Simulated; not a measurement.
# The cost of calculations on Si4NH11

Si4NH11 (SMILES N[SiH2][SiH]([SiH3])[SiH3]) has 16 atoms, and is taken here as neutral and with spin multiplicity 1. A run at the MP2/def2-TZVPP level (353 basis functions) took 17 s, on 2 threads of an Intel Xeon Platinum 8259CL (Cascade Lake). Every run below took under a minute.

Neighbour distances: Si–Si 2.34 Å, Si–N 1.74 Å, Si–H 1.49 to 1.50 Å, N–H 1.01 Å. Single points, run with an electronic-structure code. Each run used 2 threads of an Intel Xeon Platinum 8259CL (Cascade Lake).

| Method | Basis | Energy (hartree) | Correlation energy (hartree) | Wall time | Notes |
| --- | --- | --- | --- | --- | --- |
| MP2 | def2-TZVPP (353 functions) | −1217.39669 | −0.72629 | 17 s | 21 frozen orbitals |
| CCSD(T) | def2-SVP (141 functions) | −1216.88150 | −0.69067 | 18 s | 21 frozen orbitals |

No cost ratio is given, since the runs differ in settings.

Another geometry was used too. Neighbour distances: Si–Si 2.32 to 2.33 Å, Si–N 1.73 Å, Si–H 1.46 to 1.48 Å, N–H 1.01 Å. Single point, run with an electronic-structure code. Settings: def2-SVP (141 functions); no search from other starts. r²SCAN-D4 took 3.3 s on 2 threads of an Intel Xeon Platinum 8259CL (Cascade Lake). Result: energy −1218.79844 hartree, HOMO–LUMO gap 5.05 eV.

The MP2/def2-TZVPP run was launched with `dft run input.yaml --threads 2 --pin off --max-ram 5220MiB --events-out events.jsonl --progress --plain --runs-dir runs`.

Each time is the wall time of a single run on a shared host, where other jobs can slow it. The program was a development build of December 2026, and later builds may differ in speed. Unless noted, its times include a search for a lower state from other starts. The results hold for the settings shown, and need not be converged.
